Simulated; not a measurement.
# What PBE and PBE0 cost for MoO3Br

MoO3Br has 5 atoms, and is taken here with a charge of −1 and with spin multiplicity 3, which need not be its ground state. A run at the PBE0-D4/def2-TZVPD level (217 basis functions) needed 28 s, on 4 threads of an Arm Neoverse V2. Every run below took under a minute.

Neighbour distances: Mo–Br 2.52 Å, Mo–O 1.73 Å. Single points, computed with an electronic-structure code. Settings: def2-TZVPD (217 functions); unrestricted; no search from other starts; core potential. Each run used 4 threads of an Arm Neoverse V2.

| Method | Energy (hartree) | Wall time | Notes |
| --- | --- | --- | --- |
| PBE-D4 | −2867.73505 | 12 s | started from an earlier run |
| r²SCAN-D4 | −2868.21849 | 27 s | started from an earlier run |
| PBE0-D4 | −2867.73354 | 28 s |  |

No ratio to PBE-D4 is drawn for r²SCAN-D4 or PBE0-D4, because of different settings or a start from an earlier run. The highest filled level lies above zero in at least one run, where the extra charge is then held only by the finite basis.

The PBE0-D4 run was launched with `dft run in.yaml --threads 4 --pin off --events-out ev --progress --plain --max-ram 3916MiB`.

Times are wall-clock times, each measured once on a shared host, where other jobs can slow it. The program was a development build of December 2026, and later builds may differ in speed. Results belong to these settings; their convergence is not shown here.
